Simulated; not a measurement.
# How long does HSE06 take for Zr2N2S?

The system is a crystal of composition Zr2N2S. A run at the HSE06 level (5 atoms, 6×6×2 k mesh) needed 1.9 min, on one NVIDIA H100 GPU and 2 threads of an AMD EPYC 7R13 (Zen 3). Every run below took under five minutes.

Cell: 5 atoms, space group P-3m1, edges of 3.618, 3.618 and 6.439 Å, angles of 90°, 90° and 120°, 14.60 Å³ per atom. Single points with forces, stress and bands on a path, run with an electronic-structure code. Settings: no spin polarisation.
- PBE (plane waves to 420 eV with PAW; 12×12×4 mesh): 4.2 s on 2 threads of an AMD EPYC 7R13 (Zen 3); gap 0.60 eV, pressure 1.2 GPa, largest force 0.069 eV/Å
- r²SCAN (plane waves to 500 eV with PAW; 12×12×4 mesh): 6.0 s on 2 threads of an AMD EPYC 7R13 (Zen 3); gap 0.89 eV, pressure 0.0 GPa, largest force 0.002 eV/Å
- HSE06 (plane waves to 420 eV with PAW; 6×6×2 mesh): 1.9 min on one NVIDIA H100 GPU and 2 threads of an AMD EPYC 7R13 (Zen 3); gap 1.42 eV, pressure −2.4 GPa, largest force 0.188 eV/Å
- PBE0 (plane waves to 420 eV with PAW; 6×6×2 mesh): 2.2 min on one NVIDIA H100 GPU and 2 threads of an AMD EPYC 7R13 (Zen 3); gap 2.12 eV, pressure −2.4 GPa, largest force 0.185 eV/Å

No ratio to PBE is drawn for r²SCAN, HSE06 or PBE0, since the runs differ in hardware or settings.

Starting cell: 5 atoms, space group P-3m1, edges of 3.627, 3.627 and 6.450 Å, angles of 90°, 90° and 120°, 14.69 Å³ per atom. Relaxations of cell and atoms, run with an electronic-structure code. Settings: a 12×12×4 k mesh; no spin polarisation. Each one ran with 2 threads of an AMD EPYC 7R13 (Zen 3).
- LDA (plane waves to 420 eV with PAW; also fields on a grid): 38 s; relaxed volume 13.96 Å³/atom, gap 0.51 eV
- r²SCAN (plane waves to 500 eV with PAW): 27 s; relaxed volume 14.60 Å³/atom, gap 0.89 eV

No ratio is drawn from the two times, since the runs differ in settings.

The r²SCAN (relaxation) run was launched with `dft run input.yaml --threads 2 --pin off --max-ram 29491MiB --backend cpu --events-out ev --progress --plain --runs-dir out`.

Times are wall-clock times, each measured once on a shared host, where other jobs can slow it. Other jobs may have used the GPU too. The times of the program are those of a development build of December 2026. Gaps are read on the k mesh, which can miss the band edges. The results hold for the settings shown, and need not be converged.
